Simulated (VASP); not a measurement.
# How long does r²SCAN take for WS2F?

The system is a crystal of composition WS2F. A run at the r²SCAN level (8 atoms, 6×6×4 k mesh) took 15 min in VASP, with 1 MPI rank on an Intel Xeon.

Cell: 8 atoms, space group P4/nmm, edges of 4.869, 4.869 and 7.877 Å, angles of 90°, 23.34 Å³ per atom. Single points with forces and stress, run with VASP 6.6.1. Settings: a 6×6×4 k mesh; no spin polarisation.

| Method | Basis | Gap (eV) | Pressure (GPa) | Largest force (eV/Å) | Wall time | Hardware |
| --- | --- | --- | --- | --- | --- | --- |
| PBE | PAW (F, S, W_sv), 600 eV | none | 0.2 | 0.230 | 4.0 min | 1 MPI rank, AMD EPYC (Zen 5) |
| r²SCAN | PAW (F, S, W_sv), 660 eV | none | −1.8 | 0.492 | 15 min | 1 MPI rank, Intel Xeon |

No cost ratio is given, since the runs differ in hardware and settings. The time of r²SCAN includes a first step with PBE, which took 4.6 min.

Each step of the r²SCAN run was launched with `mpirun -np 1 vasp_std > vasp.out`.

Each time is the wall time of a single run on a host shared with other jobs, which makes it rough. The results hold for the settings shown, and need not be converged.
